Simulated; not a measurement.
# How long does r²SCAN take for SiSbH5O2Cl?

SiSbH5O2Cl (SMILES [OH2+][Sb]([Cl])[O][SiH3]) has 10 atoms, and is taken here with a charge of +1 and with spin multiplicity 1. A run at the r²SCAN-D4/def2-SVP level (115 basis functions) finished in 1.2 s, on 2 threads of an Intel Xeon 6975P-C (Granite Rapids). Every run below took under ten seconds.

Neighbour distances include: Sb–Cl 2.30 Å, Sb–O 1.82 to 2.48 Å, Si–O 1.70 Å, Si–H 1.45 to 1.46 Å. Single points, run with an electronic-structure code. Each run used 2 threads of an Intel Xeon 6975P-C (Granite Rapids).
- r²SCAN-D4 (def2-SVP, 115 functions; no search from other starts; core potential): 1.2 s; energy −1142.82096 hartree, HOMO–LUMO gap 3.91 eV
- HF (STO-3G, 60 functions): 0.38 s; energy −7142.04400 hartree

No cost ratio is given, since the runs differ in settings.

The r²SCAN-D4/def2-SVP run was launched with `dft run input.yaml --threads 2 --pin off --max-ram 4350MiB --events-out events.jsonl --progress --plain --runs-dir runs`.

Each time is the wall time of a single run on a host shared with other jobs, which makes it rough. The times of the program are those of a development build of December 2026. Unless noted, its times include a search for a lower state from other starts. Results belong to these settings; their convergence is not shown here.
